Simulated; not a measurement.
C3H5FO2Se at 3 levels of theory: results, times and hardware

C3H5FO2Se (SMILES C[Se]C(F)C(=O)O) has 12 atoms, and is taken here as neutral and with spin multiplicity 1. A run at the CCSD(T)/def2-SVP level (141 basis functions) took 55 s, on 2 threads of an Intel Xeon at 2.7 GHz.

Neighbour distances include: C–Se 1.97 to 1.98 Å, C–F 1.36 Å, C–O 1.20 to 1.34 Å, C–C 1.52 Å. Single points, run with an electronic-structure code. Each run used 2 threads of an Intel Xeon at 2.7 GHz.

Method   Basis                       Energy (hartree)  Correlation energy (hartree)  Wall time  Notes
MP2      def2-TZVPP (304 functions)  −2767.16178       −1.48327                      16 s       15 frozen orbitals
CCSD(T)  def2-SVP (141 functions)    −2766.19750       −1.26064                      55 s       15 frozen orbitals

No ratio is drawn from the two times, since the runs differ in settings.

Another geometry was used too. Neighbour distances include: C–Se 1.95 to 1.99 Å, C–F 1.35 Å, C–O 1.20 to 1.34 Å, C–C 1.50 Å. Single point, computed with an electronic-structure code. Settings: def2-SVP (141 functions); no search from other starts. r²SCAN-D4 took 3.3 s on 2 threads of an Intel Xeon at 2.7 GHz. Result: energy −2768.41622 hartree, HOMO–LUMO gap 4.18 eV.

The CCSD(T)/def2-SVP run was launched with:
    dft run input.yaml --threads 2 --pin off --max-ram 5220MiB --events-out events.jsonl --progress --plain --runs-dir runs

Each time is the wall time of a single run on a host shared with other jobs, which makes it rough. The program was a development build of December 2026, and later builds may differ in speed. Unless noted, its times include a search for a lower state from other starts. Results belong to these settings; their convergence is not shown here.
